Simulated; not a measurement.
# How long does PBE0 take for Ca5O5?

Ca5O5 has 10 atoms, and is taken here as neutral and with spin multiplicity 3, which need not be its ground state. A run at the PBE0-D4/def2-TZVPD level (380 basis functions) finished in 85 s, on 4 threads of an Arm Neoverse V2.

Neighbour distances: Ca–Ca 3.62 to 3.79 Å, Ca–O 2.02 to 2.25 Å. Single points, computed with an electronic-structure code. Settings: def2-TZVPD (380 functions); unrestricted; no search from other starts. Each one ran with 4 threads of an Arm Neoverse V2.
- PBE-D4 (started from an earlier run): 34 s; energy −3763.16879 hartree
- PBE0-D4: 85 s; energy −3763.31806 hartree

No ratio is drawn from the two times, since the runs differ in settings.

The PBE0-D4 run was launched with `dft run in.yaml --threads 4 --pin off --events-out ev --progress --plain --max-ram 6963MiB`.

Each time is the wall time of a single run on a shared host, where other jobs can slow it. The times of the program are those of a development build of December 2026. The results hold for the settings shown, and need not be converged.
